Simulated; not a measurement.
# The cost of calculations on BSiN2H8Cl

BSiN2H8Cl has 13 atoms, and is taken here as neutral and with spin multiplicity 1. A geometry optimisation at the B3LYP/def2-SVP level (118 basis functions) finished in 34 s, on 4 threads of an Arm Neoverse V1. Every run below took under five minutes.

Neighbour distances at the start include: B–Cl 1.84 Å, Si–N 1.75 Å, B–N 1.39 Å, Si–H 1.50 to 1.51 Å. No bond of normal length joins BNH3Cl and SiNH5, which come within 2.57 Å. Geometry optimisation, run with an electronic-structure code. Settings: def2-SVP (118 functions). B3LYP took 34 s on 4 threads of an Arm Neoverse V1. Result: energy −888.66213 hartree, dipole 2.98 D.

Neighbour distances at the start include: B–Cl 1.78 Å, Si–N 1.75 Å, B–N 1.48 Å, Si–H 1.50 to 1.51 Å. No bond of normal length joins BNH3Cl and SiNH5, which come within 2.26 Å. Geometry optimisation, computed with an electronic-structure code. Settings: 6-31G* (99 functions). PBE-D4 took 4.4 min on 2 threads of an Intel Xeon at 2.5 GHz (Skylake/Cascade Lake). Result: energy −888.40334 hartree, dipole 1.90 D.

The B3LYP/def2-SVP run was launched with `dft run input.yaml --threads 4 --pin off --max-ram 5120MiB --backend cpu --events-out ev --progress --plain --runs-dir out`.

Times are wall-clock times, each measured once on a shared host, where other jobs can slow it. The program was a development build of December 2026, and later builds may differ in speed. Unless noted, its times include a search for a lower state from other starts. Results belong to these settings; their convergence is not shown here.
